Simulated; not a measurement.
# C2H5F2N at 4 levels of theory: results, times and hardware

C2H5F2N (SMILES [CH2]C([NH3+])(F)F) has 10 atoms, and is taken here with a charge of +1 and with spin multiplicity 2. A run at the CCSD(T)/def2-SVP level (95 basis functions) needed 17 s, on 2 threads of an Intel Xeon 6975P-C (Granite Rapids).

Neighbour distances include: C–F 1.33 Å, C–N 1.57 Å, C–C 1.47 Å, N–H 1.03 Å. Single points, run with an electronic-structure code. Settings: unrestricted. Each one ran with 2 threads of an Intel Xeon 6975P-C (Granite Rapids).
- PBE0 (def2-TZVPD, 236 functions; also forces): 6.0 s; energy −333.12858 hartree
- MP2 (def2-TZVPP, 225 functions; 5 frozen orbitals): 3.9 s; energy −332.83492 hartree, correlation energy −1.00623 hartree
- CCSD(T) (def2-SVP, 95 functions; 5 frozen orbitals): 17 s; energy −332.26689 hartree, correlation energy −0.84233 hartree

No ratio to PBE0/def2-TZVPD is drawn for MP2/def2-TZVPP or CCSD(T)/def2-SVP, since the runs differ in settings.

Another geometry was used too. Neighbour distances include: C–F 1.33 Å, C–N 1.60 Å, C–C 1.45 Å, N–H 1.03 to 1.04 Å. Single point, computed with an electronic-structure code. Settings: def2-SVP (95 functions); unrestricted; no search from other starts. r²SCAN-D4 took 1.6 s on 2 threads of an Intel Xeon 6975P-C (Granite Rapids). Result: energy −332.92057 hartree.

The CCSD(T)/def2-SVP run was launched with `dft run input.yaml --threads 2 --pin off --max-ram 4350MiB --events-out events.jsonl --progress --plain --runs-dir runs`.

Times are wall-clock times, each measured once on a shared host, where other jobs can slow it. The program was a development build of December 2026, and later builds may differ in speed. Unless noted, its times include a search for a lower state from other starts. The results hold for the settings shown, and need not be converged.
